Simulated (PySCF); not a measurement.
How long does B2PLYP take for PI3?

PI3 (SMILES IP(I)I) has 4 atoms, and is taken here as neutral and with spin multiplicity 3, which need not be its ground state. A run at the B2PLYP/def2-SVP level (96 basis functions) needed 78 s in PySCF, on 1 thread of an Arm Neoverse V1.

Neighbour distances: P–I 2.44 Å. Single points, run with PySCF 2.14.0. Settings: unrestricted. Hardware for each run: 1 thread of an Arm Neoverse V1.

Method  Basis                    Energy (hartree)  Dipole (D)  Wall time  Notes
PBE     def2-SVP (96 functions)  −1234.12027       0.24        60 s       core potential
revPBE  def2-SVP (96 functions)  −1234.36715       0.25        59 s       core potential
TPSS    def2-SVP (96 functions)  −1233.99698       0.19        2.1 min    core potential
r²SCAN  def2-SVP (96 functions)  −1234.63047       0.10        2.0 min    core potential
HF      STO-3G (90 functions)    −20888.91447      3.06        4.2 s
B3LYP   def2-SVP (96 functions)  −1234.58211       0.31        71 s       core potential
PBE0    def2-SVP (96 functions)  −1234.19669       0.39        73 s       core potential
ωB97X   def2-SVP (96 functions)  −1234.41324       0.20        95 s       core potential
B2PLYP  def2-SVP (96 functions)  −1233.31306       –           78 s       17 frozen orbitals; core potential

At the same numerical settings on the same kind of machine, r²SCAN/def2-SVP took about 2.0 times as long as PBE/def2-SVP. No ratio to PBE/def2-SVP is drawn for some of the others, because of possibly different loads on the hosts.

The B2PLYP/def2-SVP run was launched with:
    OMP_NUM_THREADS=1 python calc.py

Each time is the wall time of a single run on a host shared with other jobs, which makes it rough. Results belong to these settings; their convergence is not shown here.
